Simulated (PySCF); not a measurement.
# The cost of calculations on CH5O3S

CH5O3S has 10 atoms, and is taken here with a charge of +1 and with spin multiplicity 1. A run at the PBE0-D3(BJ)/def2-TZVP level (191 basis functions) finished in 12 s in PySCF, on 1 thread of an Arm Neoverse N1.

Neighbour distances: S–O 1.43 to 2.07 Å, C–S 1.76 Å, O–H 0.98 Å, C–H 1.10 Å. Single points, computed with PySCF 2.14.0 (with in-house routines). Settings: def2-TZVP (191 functions); density fitting. Each one ran with 1 thread of an Arm Neoverse N1.
- PBE0-D3(BJ): 12 s; energy −664.36338 hartree, HOMO–LUMO gap 7.92 eV
- ωB97X-D3(BJ): 13 s; energy −664.84466 hartree, HOMO–LUMO gap 12.74 eV

Times are wall-clock times, each measured once on a shared host, where other jobs can slow it. Results belong to these settings; their convergence is not shown here.
